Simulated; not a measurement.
# How long does r²SCAN take for Be3Ni?

The system is a crystal of composition Be3Ni. A relaxation of cell and atoms at the r²SCAN level (4 atoms, 20×20×20 k mesh) took 3.6 min, on 1 thread of an Arm Neoverse V1.

Starting cell: 4 atoms, space group I4/mmm, edges of 4.064 Å, angles of 134.6°, 134.6° and 66.2°, 8.39 Å³ per atom. Relaxations of cell and atoms, computed with an electronic-structure code. Settings: a 20×20×20 k mesh; no spin polarisation. Each run used 1 thread of an Arm Neoverse V1.
- PBE (plane waves to 420 eV with PAW): 86 s; relaxed volume 8.47 Å³/atom, no gap
- r²SCAN (plane waves to 500 eV with PAW): 3.6 min; relaxed volume 8.35 Å³/atom, no gap

No cost ratio is given, since the runs differ in settings.

The r²SCAN run was launched with `dft run input.yaml --threads 1 --pin off --max-ram 2560MiB --backend cpu --events-out ev --progress --plain --runs-dir out`.

Each time is the wall time of a single run on a host shared with other jobs, which makes it rough. The program was a development build of December 2026, and later builds may differ in speed. The results hold for the settings shown, and need not be converged.
